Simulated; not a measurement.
C6H6BN: results and run times by method

C6H6BN (SMILES Bc1[nH]ccc1C#C) has 14 atoms, and is taken here as neutral and with spin multiplicity 1. A run at the CCSD(T)/def2-SVP level (142 basis functions) took 17 s, on 2 threads of an Intel Xeon 6975P-C (Granite Rapids). Every run below took under a minute.

Neighbour distances include: C–N 1.35 to 1.39 Å, C–C 1.22 to 1.43 Å, B–C 1.51 Å, N–H 1.01 Å. Single points, run with an electronic-structure code. Each one ran with 2 threads of an Intel Xeon 6975P-C (Granite Rapids).

Method   Basis                       Energy (hartree)  Correlation energy (hartree)  Wall time  Notes
MP2      def2-TZVPP (332 functions)  −311.09948        −1.23545                      11 s       8 frozen orbitals
CCSD(T)  def2-SVP (142 functions)    −310.63351        −1.10934                      17 s       8 frozen orbitals

No ratio is drawn from the two times, since the runs differ in settings.

Another geometry was used too. Neighbour distances include: C–N 1.35 to 1.38 Å, C–C 1.20 to 1.41 Å, B–C 1.51 Å, N–H 1.01 Å. Single point, run with an electronic-structure code. Settings: def2-SVP (142 functions); no search from other starts. r²SCAN-D4 took 1.6 s on 2 threads of an Intel Xeon 6975P-C (Granite Rapids). Result: energy −311.35399 hartree, HOMO–LUMO gap 3.42 eV.

The CCSD(T)/def2-SVP run was launched with:
    dft run input.yaml --threads 2 --pin off --max-ram 5220MiB --events-out events.jsonl --progress --plain --runs-dir runs

Times are wall-clock times, each measured once on a host shared with other jobs, which makes it rough. The times of the program are those of a development build of December 2026. Unless noted, its times include a search for a lower state from other starts. The results hold for the settings shown, and need not be converged.
